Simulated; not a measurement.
# How long does HSE06 take for ScAl15N16?

The system is a supercell of composition ScAl15N16. A run at the HSE06 level (32 atoms, 1×1×1 shifted k mesh) finished in 11 s, on 8 threads of an Arm Neoverse V2, building on an earlier run.

Cell: 32 atoms, edges of 6.260, 6.260 and 10.035 Å, angles of 90°, 90° and 120°, 10.64 Å³ per atom. Single points with forces, computed with an electronic-structure code. Settings: a 1×1×1 shifted k mesh; no spin polarisation. Each run used 8 threads of an Arm Neoverse V2.
- PBE (plane waves to 550 eV with PAW (an earlier set)): 2.3 s; gap 4.92 eV, largest force 0.022 eV/Å
- r²SCAN (plane waves to 500 eV with PAW (an earlier set)): 2.8 s; gap 5.47 eV, largest force 0.115 eV/Å
- HSE06 (plane waves to 420 eV with PAW (an earlier set); started from an earlier run; also populations and analysis of states): 11 s; gap 6.45 eV, largest force 0.101 eV/Å

No ratio to PBE is drawn for r²SCAN or HSE06, since the runs differ in settings.

The HSE06 run was launched with `dft run input.yaml --threads 8 --pin off --max-ram 19783MiB --backend cpu --events-out ev --progress --plain --runs-dir out`.

Times are wall-clock times, each measured once on a host shared with other jobs, which makes it rough. The program was a development build of December 2026, and later builds may differ in speed. Gaps lie between the cell's highest filled and lowest empty level on the k mesh. The 1×1×1 mesh is coarse, and a denser one would cost more. The results hold for the settings shown, and need not be converged.
